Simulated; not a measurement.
# CH6FInOSi: results and run times by method

CH6FInOSi (SMILES [F][InH][CH2]O[SiH3]) has 11 atoms, and is taken here as neutral and with spin multiplicity 1. A run at the CCSD(T)/def2-TZVPP level (269 basis functions) took 4.0 min, on 4 threads of an Intel Xeon Platinum 8375C (Ice Lake). Every run below took under five minutes.

Neighbour distances include: In–F 1.97 Å, In–C 2.19 Å, Si–O 1.64 Å, C–O 1.42 Å. Single points, computed with an electronic-structure code. Settings: core potential. Each run used 4 threads of an Intel Xeon Platinum 8375C (Ice Lake).

| Method | Basis | Energy (hartree) | Correlation energy (hartree) | HOMO–LUMO gap (eV) | Dipole (D) | Wall time | Notes |
| --- | --- | --- | --- | --- | --- | --- | --- |
| LDA | def2-TZVPP (269 functions) | −693.49358 | – | 3.81 | – | 2.0 s |  |
| BLYP-D4 | def2-TZVPP (269 functions) | −696.47066 | – | 3.94 | – | 2.7 s |  |
| B97M-V | def2-TZVPP (269 functions) | −696.41435 | – | 4.35 | – | 9.0 s |  |
| r²SCAN-D4 | def2-TZVPP (269 functions) | −696.48753 | – | 4.46 | 2.88 | 5.5 s | also forces |
| HSE06-D4 | def2-TZVPP (269 functions) | −696.17927 | – | 5.19 | – | 4.9 s |  |
| PBE0-D4 | def2-TZVPP (269 functions) | −696.19785 | – | 5.95 | – | 4.1 s |  |
| ωB97M-V | def2-TZVPP (269 functions) | −696.39397 | – | – | – | 9.5 s |  |
| PBE-QIDH | def2-TZVPP (269 functions) | −695.87559 | – | – | – | 8.5 s | 12 frozen orbitals |
| MP2 | def2-QZVPP (503 functions) | −695.29450 | −1.33363 | – | – | 30 s | 12 frozen orbitals |
| RPA@PBE | def2-TZVPP (269 functions) | −695.55457 | −1.69934 | – | – | 7.5 s | 12 frozen orbitals |
| CCSD(T) | def2-TZVPP (269 functions) | −695.08425 | −1.14510 | – | – | 4.0 min | 12 frozen orbitals |

With matching settings and hardware, PBE-QIDH/def2-TZVPP took about 4.2 times as long as LDA/def2-TZVPP, RPA@PBE/def2-TZVPP about 3.7 times and CCSD(T)/def2-TZVPP about 120 times. No ratio to LDA/def2-TZVPP is drawn for r²SCAN-D4/def2-TZVPP or MP2/def2-QZVPP, since the runs differ in settings.

The CCSD(T)/def2-TZVPP run was launched with `dft run in.yaml --threads 4 --pin off --events-out ev --progress --plain --max-ram 10444MiB`.

Times are wall-clock times, each measured once on a host shared with other jobs, which makes it rough. The program was a development build of December 2026, and later builds may differ in speed. Unless noted, its times include a search for a lower state from other starts. The results hold for the settings shown, and need not be converged.
